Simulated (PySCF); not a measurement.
How long does PBE0 take for C6H9FO?

C6H9FO (SMILES O=C(F)C1CCCC1) has 17 atoms, and is taken here as neutral and with spin multiplicity 1. A TDDFT calculation at the PBE0/def2-SVPD level (238 basis functions) took 32 s in PySCF, on 1 thread of an AMD EPYC 7R13 (Zen 3). Every run below took under a minute.

Neighbour distances: C–F 1.37 Å, C–O 1.18 Å, C–C 1.49 to 1.55 Å, C–H 1.09 Å. TDDFT calculations with polarisability, run with PySCF 2.14.0 (with in-house routines). Settings: density fitting. Hardware for each run: 1 thread of an AMD EPYC 7R13 (Zen 3).

Method     Basis                      Lowest singlet excitation (eV)  HOMO–LUMO gap (eV)  Wall time  Notes
B3LYP      def2-SVP (157 functions)   6.06                            7.91                13 s       1 singlet and 5 triplets; Tamm–Dancoff
CAM-B3LYP  6-31++G** (198 functions)  6.08                            10.48               23 s       1 singlet
PBE0       def2-SVPD (238 functions)  6.06                            8.36                32 s       6 singlets and 2 triplets

No ratio to B3LYP/def2-SVP is drawn for CAM-B3LYP/6-31++G** or PBE0/def2-SVPD, since the runs differ in settings.

Times are wall-clock times, each measured once on a shared host, where other jobs can slow it. Results belong to these settings; their convergence is not shown here.
